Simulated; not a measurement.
# The cost of calculations on C2H2NSi

C2H2NSi has 6 atoms, and is taken here with a charge of −1 and with spin multiplicity 1. A run at the CCSD(T)/def2-TZVPPD level (193 basis functions) took 46 s, on 2 threads of an AMD EPYC 7R43 (Zen 3). Every run below took under a minute.

Neighbour distances: Si–C 1.64 Å, C–N 1.15 Å, C–H 1.08 to 1.12 Å. No bond of normal length joins CHSi and CHN, which come within 2.08 Å. Single points, computed with an electronic-structure code. Settings: def2-TZVPPD (193 functions). Each run used 2 threads of an AMD EPYC 7R43 (Zen 3).

| Method | Energy (hartree) | Correlation energy (hartree) | HOMO–LUMO gap (eV) | Wall time | Notes |
| --- | --- | --- | --- | --- | --- |
| PBE-D4 | −421.33853 | – | – | 2.3 s |  |
| r²SCAN-D4 | −421.53614 | – | – | 3.8 s |  |
| B3LYP-D4 | −421.67654 | – | – | 3.1 s |  |
| PBE0-D4 | −421.35771 | – | 4.82 | 2.7 s |  |
| ωB97M-V | −421.58046 | – | – | 8.0 s |  |
| CCSD(T) | −420.93114 | −0.69057 | – | 46 s | 8 frozen orbitals |

At the same numerical settings on the same kind of machine, r²SCAN-D4 took about 1.6 times as long as PBE-D4, ωB97M-V about 3.5 times and CCSD(T) about 20 times.

The CCSD(T) run was launched with `dft run in.yaml --threads 2 --pin off --events-out ev --progress --plain --max-ram 4352MiB`.

Each time is the wall time of a single run on a host shared with other jobs, which makes it rough. The times of the program are those of a development build of December 2026. Unless noted, its times include a search for a lower state from other starts. Results belong to these settings; their convergence is not shown here.
